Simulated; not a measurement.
# C3H3LiMg: results and run times by method

C3H3LiMg has 8 atoms, and is taken here as neutral and with spin multiplicity 1. A run at the r²SCAN-D4/def2-SVP level (84 basis functions) needed 1.6 s, on 2 threads of an Arm Neoverse V1. Every run below took under ten seconds.

Neighbour distances include: Mg–C 2.11 to 2.54 Å, C–C 1.22 to 1.44 Å, Li–C 1.84 Å, Mg–H 1.68 Å. Single points, run with an electronic-structure code. Hardware for each run: 2 threads of an Arm Neoverse V1.
- r²SCAN-D4 (def2-SVP, 84 functions; no search from other starts): 1.6 s; energy −323.35822 hartree
- HF (STO-3G, 32 functions): 0.12 s; energy −318.28550 hartree

No cost ratio is given, since the runs differ in settings.

The r²SCAN-D4/def2-SVP run was launched with `dft run input.yaml --threads 2 --pin off --max-ram 4350MiB --events-out events.jsonl --progress --plain --runs-dir runs`.

Each time is the wall time of a single run on a shared host, where other jobs can slow it. The times of the program are those of a development build of December 2026. Unless noted, its times include a search for a lower state from other starts. Results belong to these settings; their convergence is not shown here.
